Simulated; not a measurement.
# The cost of calculations on BSiH4OCl3

BSiH4OCl3 (SMILES Cl[BH2-][OH+][SiH](Cl)Cl) has 10 atoms, and is taken here as neutral and with spin multiplicity 1. A run at the CCSD(T)/def2-SVP level (120 basis functions) finished in 23 s, on 2 threads of an Intel Xeon Platinum 8175M (Skylake). Every run below took under a minute.

Neighbour distances include: Si–Cl 2.03 to 2.05 Å, B–Cl 1.84 Å, Si–O 1.72 Å, B–O 1.64 Å. Single points, computed with an electronic-structure code. Hardware for each run: 2 threads of an Intel Xeon Platinum 8175M (Skylake).

| Method | Basis | Energy (hartree) | Correlation energy (hartree) | HOMO–LUMO gap (eV) | Dipole (D) | Wall time | Notes |
| --- | --- | --- | --- | --- | --- | --- | --- |
| PBE0 | def2-SVPD (180 functions) | −1771.47958 | – | 7.21 | 3.42 | 14 s | also forces |
| MP2 | def2-TZVPP (286 functions) | −1770.63086 | −1.04893 | – | – | 19 s | 22 frozen orbitals |
| CCSD(T) | def2-SVP (120 functions) | −1769.73862 | −0.86189 | – | – | 23 s | 22 frozen orbitals |

No ratio to PBE0/def2-SVPD is drawn for MP2/def2-TZVPP or CCSD(T)/def2-SVP, since the runs differ in settings.

Another geometry was used too. Neighbour distances include: Si–Cl 1.98 to 2.00 Å, B–Cl 1.81 Å, Si–O 1.66 Å, B–O 1.66 Å. Single point, run with an electronic-structure code. Settings: def2-SVP (120 functions); no search from other starts. r²SCAN-D4 took 4.2 s on 2 threads of an Intel Xeon Platinum 8175M (Skylake). Result: energy −1771.97143 hartree, HOMO–LUMO gap 5.64 eV.

The CCSD(T)/def2-SVP run was launched with `dft run input.yaml --threads 2 --pin off --max-ram 5220MiB --events-out events.jsonl --progress --plain --runs-dir runs`.

Times are wall-clock times, each measured once on a host shared with other jobs, which makes it rough. The program was a development build of December 2026, and later builds may differ in speed. Unless noted, its times include a search for a lower state from other starts. Results belong to these settings; their convergence is not shown here.
